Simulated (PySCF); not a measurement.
How long does PBE0 take for C3H9NOSeSi?

C3H9NOSeSi (SMILES CON(C)C([SiH3])=[Se]) has 16 atoms, and is taken here as neutral and with spin multiplicity 1. A run at the PBE0/pcSseg-1 level (195 basis functions) needed 22 s in PySCF, on 1 thread of an Intel Xeon Platinum 8259CL (Cascade Lake). Every run below took under a minute.

Neighbour distances include: C–Se 1.77 Å, Si–C 1.91 Å, N–O 1.41 Å, C–O 1.41 Å. The geometry need not be a minimum. Single points, computed with PySCF 2.14.0 (with in-house routines). Settings: pcSseg-1 (195 functions); density fitting; continuum solvent, methanol. Each one ran with 1 thread of an Intel Xeon Platinum 8259CL (Cascade Lake).

Method     Energy (hartree)  HOMO–LUMO gap (eV)  Dipole (D)  Wall time
CAM-B3LYP  −2940.35777       5.81                4.55        31 s
PBE0       −2939.64351       3.38                4.55        22 s

Each time is the wall time of a single run on a host shared with other jobs, which makes it rough. The results hold for the settings shown, and need not be converged.
